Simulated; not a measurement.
# Timings for LiFe3: PBE and r²SCAN

The system is a crystal of composition LiFe3. A relaxation of cell and atoms at the r²SCAN level (4 atoms, 6×6×6 k mesh) took 74 s, on 1 thread of an Arm Neoverse V1. Every run below took under five minutes.

Starting cell: 4 atoms, space group Pm-3m, edges of 3.524 Å, angles of 90°, 10.94 Å³ per atom. Relaxations of cell and atoms, run with an electronic-structure code. Further output: populations. Settings: spin-polarised.
- PBE (plane waves to 420 eV with PAW; 14×14×14 mesh): 81 s on 1 thread of an Intel Xeon 6975P-C (Granite Rapids); relaxed volume 11.21 Å³/atom, no gap, net moment 6.09 μB
- r²SCAN (plane waves to 500 eV with PAW; 6×6×6 mesh): 74 s on 1 thread of an Arm Neoverse V1; relaxed volume 11.93 Å³/atom, no gap, net moment 8.09 μB

No cost ratio is given, since the runs differ in hardware and settings.

The r²SCAN run was launched with `dft run input.yaml --threads 1 --pin off --max-ram 2560MiB --backend cpu --events-out ev --progress --plain --runs-dir out`.

Each time is the wall time of a single run on a host shared with other jobs, which makes it rough. The program was a development build of December 2026, and later builds may differ in speed. With spin, its times can include a search for a lower state. Some runs may not have reached the lowest state. Results belong to these settings; their convergence is not shown here.
